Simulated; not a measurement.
How long does r²SCAN take for C5H8N2O?

C5H8N2O (SMILES CCCc1ncon1) has 16 atoms, and is taken here as neutral and with spin multiplicity 1. A run at the r²SCAN-D4/def2-SVP level (152 basis functions) needed 1.7 s, on 4 threads of an Arm Neoverse V2.

Neighbour distances include: N–O 1.36 Å, C–O 1.33 Å, C–N 1.29 to 1.37 Å, C–C 1.48 to 1.54 Å. Single points, computed with an electronic-structure code. Hardware for each run: 4 threads of an Arm Neoverse V2.

Method     Basis                     Energy (hartree)  Wall time  Notes
r²SCAN-D4  def2-SVP (152 functions)  −379.54096        1.7 s      no search from other starts
HF         STO-3G (48 functions)     −372.99726        0.18 s

No cost ratio is given, since the runs differ in settings.

The r²SCAN-D4/def2-SVP run was launched with:
    dft run input.yaml --threads 4 --pin off --max-ram 7830MiB --events-out events.jsonl --progress --plain --runs-dir runs

Each time is the wall time of a single run on a shared host, where other jobs can slow it. The times of the program are those of a development build of December 2026. Unless noted, its times include a search for a lower state from other starts. Results belong to these settings; their convergence is not shown here.
